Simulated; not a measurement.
What PBE and RPA@PBE cost for AlSi2

AlSi2 has 3 atoms, and is taken here with a charge of +1 and with spin multiplicity 3, which need not be its ground state. A run at the RPA@PBE/def2-TZVP level (111 basis functions) needed 1.6 s, on 4 threads of an Arm Neoverse V1, building on an earlier run. Every run below took under a minute.

Neighbour distances: Si–Si 2.15 Å, Al–Si 2.56 Å. Single points, run with an electronic-structure code. Settings: unrestricted; no search from other starts. Hardware for each run: 4 threads of an Arm Neoverse V1.

Method      Basis                      Energy (hartree)  Correlation energy (hartree)  Wall time  Notes
PBE-D4      def2-TZVP (111 functions)  −820.64339        –                             1.3 s      started from an earlier run
r²SCAN-D4   def2-TZVP (111 functions)  −820.97571        –                             3.0 s      started from an earlier run
HF          STO-3G (27 functions)      −809.93107        –                             0.20 s
BHLYP-D4    def2-TZVP (111 functions)  −821.05906        –                             3.4 s      started from an earlier run
r²SCAN0-D4  def2-TZVP (111 functions)  −820.95891        –                             7.0 s      started from an earlier run
ωB97M-V     def2-TZVP (111 functions)  −821.00358        –                             13 s       started from an earlier run
MP2         def2-TZVP (111 functions)  −819.65884        −0.20922                      2.3 s      15 frozen orbitals; started from an earlier run
RPA@PBE     def2-TZVP (111 functions)  −819.84493        −0.43153                      1.6 s      15 frozen orbitals; started from an earlier run

No ratio to PBE-D4/def2-TZVP is drawn for the higher levels, because of a start from an earlier run. ⟨S²⟩ of the unrestricted determinant reaches 2.38, against 2.00 for a pure spin state.

The RPA@PBE/def2-TZVP run was launched with:
    dft run in.yaml --threads 4 --pin off --events-out ev --progress --plain --max-ram 3916MiB

Times are wall-clock times, each measured once on a host shared with other jobs, which makes it rough. The times of the program are those of a development build of December 2026. Results belong to these settings; their convergence is not shown here.
